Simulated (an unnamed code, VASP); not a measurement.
Pb33S32 at 2 levels of theory: results, times and hardware

The system is a supercell of composition Pb33S32 with a charge of +2 per cell. A run at the HSE06 level (65 atoms, 1×1×1 shifted k mesh) finished in 31 s in the unnamed code, on one NVIDIA GB200 GPU and 8 threads of an Arm Neoverse V2.

Cell: 65 atoms, edges of 11.800 Å, angles of 90°, 25.28 Å³ per atom. Single point with forces, populations and analysis of states, computed with the unnamed code. Settings: plane waves to 420 eV with PAW; a 1×1×1 shifted k mesh; no spin polarisation; symmetry off. HSE06 took 31 s on one NVIDIA GB200 GPU and 8 threads of an Arm Neoverse V2. Result: gap 1.94 eV, largest force 0.108 eV/Å.

Cell: 65 atoms, edges of 11.800 Å, angles of 90°, 25.28 Å³ per atom. Its atoms' positions may differ from those above. Single point with forces and stress, computed with VASP 6.6.1. Settings: plane waves to 520 eV with PAW (Pb_d, S); a 1×1×1 shifted k mesh; no spin polarisation; symmetry off; PBEsol. Result: largest force 0.039 eV/Å.

The HSE06 run was launched with:
    dft run in.yaml --threads 8 --pin off --max-ram 118750MiB --runs-dir r --events-out ev --progress --plain --backend cuda --devices 0, --max-vram 170GiB

Times are wall-clock times, each measured once on a host shared with other jobs, which makes it rough. Other jobs may have used the GPU too. The times of the unnamed code are those of a development build of December 2026. Gaps lie between the cell's highest filled and lowest empty level on the k mesh. The results hold for the settings shown, and need not be converged.
